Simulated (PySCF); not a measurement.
# How long does ωB97X take for LaH14O7?

LaH14O7 has 22 atoms, and is taken here with a charge of +3 and with spin multiplicity 1. A run at the ωB97X level (201 basis functions) finished in 24 s in PySCF, on 4 threads of an Arm Neoverse V2, building on an earlier run. Every run below took under a minute.

Neighbour distances: La–O 2.55 to 2.59 Å, O–H 0.98 Å. Single points with forces, computed with PySCF 2.14.0. Settings: La lcecp-1-SVP with ECP46, O def2-SVP, H def2-SVP (201 functions); density fitting; started from an earlier run. Each run used 4 threads of an Arm Neoverse V2.
- BLYP: 16 s; energy −565.26606 hartree, HOMO–LUMO gap 4.93 eV
- BP86: 17 s; energy −565.48322 hartree, HOMO–LUMO gap 4.93 eV
- M06-L: 27 s; energy −565.36212 hartree, HOMO–LUMO gap 5.88 eV
- ωB97X: 24 s; energy −565.31024 hartree, HOMO–LUMO gap 12.41 eV

No ratio to BLYP is drawn for M06-L or ωB97X, because of a start from an earlier run.

The ωB97X run was launched with `OMP_NUM_THREADS=4 python run.py`.

Each time is the wall time of a single run on a host shared with other jobs, which makes it rough. Results belong to these settings; their convergence is not shown here.
